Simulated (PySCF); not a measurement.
# The cost of calculations on C2H6GaNO3S

C2H6GaNO3S (SMILES O=S(=O)(O)CC#[N+][GaH3-]) has 14 atoms, and is taken here as neutral and with spin multiplicity 1. An NMR calculation at the PBE0/pcSseg-1 level (197 basis functions) took 41 s in PySCF, on 1 thread of an Arm Neoverse V1. Every run below took under a minute.

Neighbour distances include: Ga–N 2.17 Å, S–O 1.44 to 1.62 Å, C–S 1.81 Å, C–N 1.15 Å. NMR calculations, run with PySCF 2.14.0 (with in-house routines). Settings: pcSseg-1 (197 functions); density fitting. Each one ran with 1 thread of an Arm Neoverse V1.
- PBE0 (also field gradients and fields on a grid): 41 s; mean C shielding 103.7 ppm, mean H shielding 26.95 ppm, HOMO–LUMO gap 5.79 eV
- mPW1PW91: 28 s; mean C shielding 102.8 ppm, mean H shielding 27.01 ppm, HOMO–LUMO gap 5.79 eV

No ratio is drawn from the two times, since the runs differ in settings.

Times are wall-clock times, each measured once on a shared host, where other jobs can slow it. The results hold for the settings shown, and need not be converged.
